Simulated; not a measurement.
# Timings for Ti3O4: PBE, r²SCAN and more

The system is a crystal of composition Ti3O4. A relaxation of cell and atoms at the r²SCAN level (7 atoms, 8×8×12 k mesh) needed 5.8 min, on 1 thread of an Intel Xeon 6975P-C (Granite Rapids). Every run below took under ten minutes.

Starting cell: 7 atoms, space group Cmmm, edges of 5.011, 5.011 and 3.014 Å, angles of 90°, 90° and 108.7°, 10.24 Å³ per atom. Relaxations of cell and atoms, run with an electronic-structure code. Settings: an 8×8×12 k mesh.
- PBE (plane waves to 420 eV with PAW; no spin polarisation; also fields on a grid): 79 s on 1 thread of an Intel Xeon 6975P-C (Granite Rapids); relaxed volume 10.36 Å³/atom, no gap
- PBEsol (plane waves to 420 eV with PAW; no spin polarisation): 66 s on 2 threads of an Arm Neoverse V2; relaxed volume 9.96 Å³/atom, no gap
- r²SCAN (plane waves to 500 eV with PAW; spin-polarised; also populations): 5.8 min on 1 thread of an Intel Xeon 6975P-C (Granite Rapids); relaxed volume 10.17 Å³/atom, no gap

No ratio to PBE is drawn for r²SCAN, since the runs differ in settings.

The r²SCAN run was launched with `dft run input.yaml --threads 1 --pin off --max-ram 2560MiB --backend cpu --events-out ev --progress --plain --runs-dir out`.

Each time is the wall time of a single run on a host shared with other jobs, which makes it rough. The program was a development build of December 2026, and later builds may differ in speed. With spin, its times can include a search for a lower state. Some runs may not have reached the lowest state. The results hold for the settings shown, and need not be converged.
